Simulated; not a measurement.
# What PBE and r²SCAN cost for HfTi3

The system is a crystal of composition HfTi3. A relaxation of cell and atoms at the r²SCAN level (8 atoms, 6×6×8 k mesh) took 2.3 min, on 1 thread of a virtual AMD Turin (Zen 5).

Starting cell: 8 atoms, space group P6_3/mmc, edges of 6.024, 6.024 and 4.725 Å, angles of 90°, 90° and 120°, 18.56 Å³ per atom. Relaxations of cell and atoms, run with an electronic-structure code. Settings: a 6×6×8 k mesh; no spin polarisation.

| Method | Basis | Relaxed volume (Å³/atom) | Gap (eV) | Wall time | Hardware | Notes |
| --- | --- | --- | --- | --- | --- | --- |
| PBE | PAW, 420 eV | 18.72 | none | 80 s | 1 thread, Intel Xeon 6975P-C (Granite Rapids) | also fields on a grid |
| r²SCAN | PAW, 500 eV | 18.59 | none | 2.3 min | 1 thread, virtual AMD Turin (Zen 5) |  |

No ratio is drawn from the two times, since the runs differ in hardware and settings.

The r²SCAN run was launched with `dft run input.yaml --threads 1 --pin off --max-ram 3072MiB --backend cpu --events-out ev --progress --plain --runs-dir out`.

Times are wall-clock times, each measured once on a host shared with other jobs, which makes it rough. The times of the program are those of a development build of December 2026. Results belong to these settings; their convergence is not shown here.
